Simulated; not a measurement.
# C2H8O3SeZr at 11 levels of theory: results, times and hardware

C2H8O3SeZr (SMILES C[O][Zr]([OH])([SeH])[O]C) has 15 atoms, and is taken here as neutral and with spin multiplicity 1. A run at the CCSD(T)/def2-TZVPP level (371 basis functions) needed 20 s, on one NVIDIA H100 GPU and 2 threads of an AMD EPYC 7R13 (Zen 3). Every run below took under a minute.

Neighbour distances include: Zr–Se 2.63 Å, Zr–O 1.90 to 1.92 Å, C–O 1.39 Å, Se–H 1.47 Å. Single points, run with an electronic-structure code. Settings: core potential. Hardware for each run: one NVIDIA H100 GPU and 2 threads of an AMD EPYC 7R13 (Zen 3).

| Method | Basis | Energy (hartree) | Correlation energy (hartree) | HOMO–LUMO gap (eV) | Dipole (D) | Wall time | Notes |
| --- | --- | --- | --- | --- | --- | --- | --- |
| LDA | def2-TZVPP (371 functions) | −2749.77780 | – | 4.00 | – | 2.3 s |  |
| revPBE-D4 | def2-TZVPP (371 functions) | −2755.44699 | – | 4.07 | – | 2.7 s |  |
| B97M-V | def2-TZVPP (371 functions) | −2755.18046 | – | 4.53 | – | 3.7 s |  |
| r²SCAN-D4 | def2-TZVPP (371 functions) | −2755.53543 | – | 4.52 | 3.76 | 4.1 s | also forces |
| BHLYP-D4 | def2-TZVPP (371 functions) | −2755.42415 | – | 7.68 | – | 2.9 s |  |
| HSE06-D4 | def2-TZVPP (371 functions) | −2755.03420 | – | 5.25 | – | 2.9 s |  |
| PBE0-D4 | def2-TZVPP (371 functions) | −2755.04795 | – | 6.02 | – | 3.4 s |  |
| B2PLYP | def2-TZVPP (371 functions) | −2754.99746 | – | – | – | 4.6 s | 14 frozen orbitals |
| MP2 | def2-QZVPP (695 functions) | −2753.92708 | −2.12762 | – | – | 8.0 s | 14 frozen orbitals |
| RPA@PBE | def2-TZVPP (371 functions) | −2754.24014 | −2.61876 | – | – | 9.5 s | 14 frozen orbitals |
| CCSD(T) | def2-TZVPP (371 functions) | −2753.52257 | −1.78941 | – | – | 20 s | 14 frozen orbitals |

No ratio to LDA/def2-TZVPP is drawn for the higher levels, because of different settings or a GPU on a shared host.

The CCSD(T)/def2-TZVPP run was launched with `dft run in.yaml --threads 2 --pin off --events-out ev --progress --plain --max-ram 22528MiB --backend cuda --devices 0, --max-vram 18GiB`.

Times are wall-clock times, each measured once on a shared host, where other jobs can slow it. Other jobs may have used the GPU too. The program was a development build of December 2026, and later builds may differ in speed. Unless noted, its times include a search for a lower state from other starts. The results hold for the settings shown, and need not be converged.
